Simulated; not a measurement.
# CH3BrMgS: results and run times by method

CH3BrMgS (SMILES C[S][Mg][Br]) has 7 atoms, and is taken here as neutral and with spin multiplicity 1. A run at the CCSD(T)/def2-TZVPP level (195 basis functions) needed 88 s, on 4 threads of an Arm Neoverse V1. Every run below took under five minutes.

Neighbour distances: Mg–Br 2.33 Å, Mg–S 2.28 Å, C–S 1.83 Å, C–H 1.09 Å. Single points, computed with an electronic-structure code. Each run used 4 threads of an Arm Neoverse V1.

| Method | Basis | Energy (hartree) | Correlation energy (hartree) | HOMO–LUMO gap (eV) | Dipole (D) | Wall time | Notes |
| --- | --- | --- | --- | --- | --- | --- | --- |
| LDA | def2-TZVPP (195 functions) | −3206.21702 | – | 3.29 | – | 1.0 s |  |
| revPBE-D4 | def2-TZVPP (195 functions) | −3212.14016 | – | 3.49 | – | 1.6 s |  |
| B97M-V | def2-TZVPP (195 functions) | −3211.87126 | – | 3.79 | – | 7.5 s |  |
| r²SCAN-D4 | def2-TZVPP (195 functions) | −3212.38822 | – | 4.05 | 1.67 | 4.2 s | also forces |
| HSE06-D4 | def2-TZVPP (195 functions) | −3211.88117 | – | 4.51 | – | 2.9 s |  |
| PBE0-D4 | def2-TZVPP (195 functions) | −3211.89219 | – | 5.27 | – | 2.4 s |  |
| r²SCANh-D4 | def2-TZVPP (195 functions) | −3212.38290 | – | 4.69 | – | 4.6 s |  |
| B2PLYP | def2-TZVPP (195 functions) | −3211.86637 | – | – | – | 4.0 s | 16 frozen orbitals |
| MP2 | def2-QZVPP (369 functions) | −3210.59763 | −1.20355 | – | – | 13 s | 16 frozen orbitals |
| RPA@PBE | def2-TZVPP (195 functions) | −3210.57156 | −1.29192 | – | – | 3.2 s | 16 frozen orbitals |
| CCSD(T) | def2-TZVPP (195 functions) | −3210.20685 | −0.88413 | – | – | 88 s | 16 frozen orbitals |

On like hardware and at like settings, B2PLYP/def2-TZVPP took about 4.0 times as long as LDA/def2-TZVPP, RPA@PBE/def2-TZVPP about 3.2 times and CCSD(T)/def2-TZVPP about 88 times. No ratio to LDA/def2-TZVPP is drawn for r²SCAN-D4/def2-TZVPP or MP2/def2-QZVPP, since the runs differ in settings.

The CCSD(T)/def2-TZVPP run was launched with `dft run in.yaml --threads 4 --pin off --events-out ev --progress --plain --max-ram 10444MiB`.

Times are wall-clock times, each measured once on a shared host, where other jobs can slow it. The times of the program are those of a development build of December 2026. Unless noted, its times include a search for a lower state from other starts. Results belong to these settings; their convergence is not shown here.
